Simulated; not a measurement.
# C2H6BO: results and run times by method

C2H6BO has 10 atoms, and is taken here as neutral and with spin multiplicity 2. A run at the B3LYP/def2-SVP level (86 basis functions) finished in 6.0 s, on 1 thread of an Arm Neoverse N1.

Neighbour distances include: B–O 1.36 Å, C–C 1.49 Å, B–C 1.54 Å, O–H 0.97 Å. Single points, computed with an electronic-structure code. Settings: def2-SVP (86 functions); unrestricted. Each one ran with 1 thread of an Arm Neoverse N1.

| Method | Energy (hartree) | Wall time |
| --- | --- | --- |
| PBE | −179.52275 | 4.8 s |
| B3LYP | −179.77064 | 6.0 s |

No ratio is drawn from the two times, because of searches for a lower state.

The B3LYP run was launched with `dft run in.yaml --threads 1 --pin off --max-ram 3480MiB --events-out events.jsonl --progress --plain --runs-dir runs`.

Each time is the wall time of a single run on a shared host, where other jobs can slow it. The times of the program are those of a development build of December 2026. Unless noted, its times include a search for a lower state from other starts. The results hold for the settings shown, and need not be converged.
